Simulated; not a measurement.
# How long does CCSDT(Q) take for GeSiHO?

GeSiHO has 4 atoms, and is taken here as neutral and with spin multiplicity 2. A run at the CCSDT(Q)/cc-pVDZ level (64 basis functions) took 4.1 min, on 1 thread of an Arm Neoverse V1.

Neighbour distances: Ge–Si 2.20 Å, Si–O 1.64 Å, O–H 0.96 Å. Single points, run with an electronic-structure code. Settings: cc-pVDZ (64 functions). Each run used 1 thread of an Arm Neoverse V1.

| Method | Energy (hartree) | Correlation energy (hartree) | Wall time | Notes |
| --- | --- | --- | --- | --- |
| BLYP | −2442.29728 | – | 6.5 s | unrestricted |
| PBE | −2441.70839 | – | 6.5 s | unrestricted |
| r²SCAN | −2442.16823 | – | 17 s | unrestricted |
| HF | −2439.66239 | – | 9.0 s | unrestricted |
| B3LYP | −2442.30539 | – | 9.0 s | unrestricted |
| PBE0 | −2441.77836 | – | 9.0 s | unrestricted |
| ωB97M-V | −2442.08609 | – | 37 s | unrestricted |
| B2PLYP | −2441.63654 | – | 16 s | 20 frozen orbitals; unrestricted |
| MP2 | −2439.99088 | −0.32848 | 17 s | 20 frozen orbitals; unrestricted; also forces |
| RPA@PBE | −2440.18179 | −0.56122 | 7.5 s | 20 frozen orbitals; unrestricted |
| CCSD(T) | −2440.04182 | −0.38457 | 4.6 s | 20 frozen orbitals; restricted open-shell |
| BCCD(T) | −2440.04190 | −0.37950 | 54 s | 20 frozen orbitals; unrestricted |
| CCSDT(Q) | −2440.04482 | −0.38757 | 4.1 min | 20 frozen orbitals; restricted open-shell |

No ratio to PBE is drawn for the higher levels, because of different settings or searches for a lower state. ⟨S²⟩ of the unrestricted determinant reaches 1.10, against 0.75 for a pure spin state. CCSDT(Q) lies 3.00 millihartree below CCSD(T). The T1 diagnostic reaches 0.083, so coupled cluster is less dependable here than usual.

The CCSDT(Q) run was launched with `dft run in.yaml --threads 1 --pin off --events-out ev --progress --plain --max-ram 2393MiB`.

Each time is the wall time of a single run on a shared host, where other jobs can slow it. The program was a development build of December 2026, and later builds may differ in speed. Unless noted, its times include a search for a lower state from other starts. Results belong to these settings; their convergence is not shown here.
